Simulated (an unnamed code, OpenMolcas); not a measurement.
# CSSe: results and run times by method

CSSe (SMILES S=C=[Se]) has 3 atoms, and is taken here as neutral and with spin multiplicity 3, which need not be its ground state. A run at the CCSD(T)/def2-TZVPP level (121 basis functions) finished in 1.9 min in the unnamed code, on 1 thread of an AMD EPYC (Zen 3).

Neighbour distances: C–Se 1.80 Å, C–S 1.61 Å. Single points, run with the unnamed code. Settings: unrestricted. Each run used 1 thread of an AMD EPYC (Zen 3).

| Method | Basis | Energy (hartree) | Correlation energy (hartree) | Dipole (D) | Wall time | Notes |
| --- | --- | --- | --- | --- | --- | --- |
| PBE0 | def2-TZVPD (140 functions) | −2837.31582 | – | 0.74 | 28 s | also forces |
| CCSD(T) | def2-TZVPP (121 functions) | −2835.78855 | −0.59811 | – | 1.9 min | 15 frozen orbitals |

No cost ratio is given, since the runs differ in settings.

Another geometry was used too. Neighbour distances: C–Se 1.69 Å, C–S 1.54 Å. Single point, computed with OpenMolcas 26.06. Settings: aug-cc-pVTZ (155 functions); unrestricted; RICD fitting. PBE result: energy −2837.23796 hartree, dipole 0.65 D.

The CCSD(T)/def2-TZVPP run was launched with `dft run input.yaml --threads 1 --pin off --max-ram 2610MiB --events-out events.jsonl --progress --plain --runs-dir runs`.

Each time is the wall time of a single run on a shared host, where other jobs can slow it. The times of the unnamed code are those of a development build of December 2026. Unless noted, its times include a search for a lower state from other starts. The results hold for the settings shown, and need not be converged.
